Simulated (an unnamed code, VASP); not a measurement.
# K8Mg7CdF24: results and run times by method

The system is a supercell of composition K8Mg7CdF24 with a charge of +1 per cell. A run at the HSE06 level (40 atoms, 1×1×1 shifted k mesh) took 5.4 min in the unnamed code, on 7 threads of an Arm Neoverse V2.

Cell: 40 atoms, edges of 7.983 Å, angles of 90°, 12.72 Å³ per atom. Single points with forces, populations and analysis of states, computed with the unnamed code. Settings: a 1×1×1 shifted k mesh; spin-polarised; symmetry off. Each run used 7 threads of an Arm Neoverse V2.

| Method | Basis | Gap (eV) | Largest force (eV/Å) | Net moment (μB) | Wall time |
| --- | --- | --- | --- | --- | --- |
| r²SCAN | PAW, 500 eV | none | 0.057 | 1.00 | 50 s |
| HSE06 | PAW, 420 eV | 0.62 | 0.394 | 1.00 | 5.4 min |

No ratio is drawn from the two times, since the runs differ in settings.

Starting cell: 40 atoms, edges of 7.983 Å, angles of 90°, 12.72 Å³ per atom. Its atoms' positions may differ from those above. Relaxation of the atoms, computed with VASP 6.6.1. Further output: populations. Settings: plane waves to 520 eV with PAW (Cd, F, K_sv, Mg); a 1×1×1 shifted k mesh; spin-polarised; symmetry off; PBEsol. Result: net moment 0.52 μB.

The HSE06 run was launched with `dft run in.yaml --threads 7 --pin off --max-ram 13300MiB --runs-dir r --events-out ev --progress --plain`.

Each time is the wall time of a single run on a shared host, where other jobs can slow it. The times of the unnamed code are those of a development build of December 2026. With spin, its times can include a search for a lower state. Gaps lie between the cell's highest filled and lowest empty level on the k mesh. The 1×1×1 mesh is coarse, and a denser one would cost more. The results hold for the settings shown, and need not be converged.
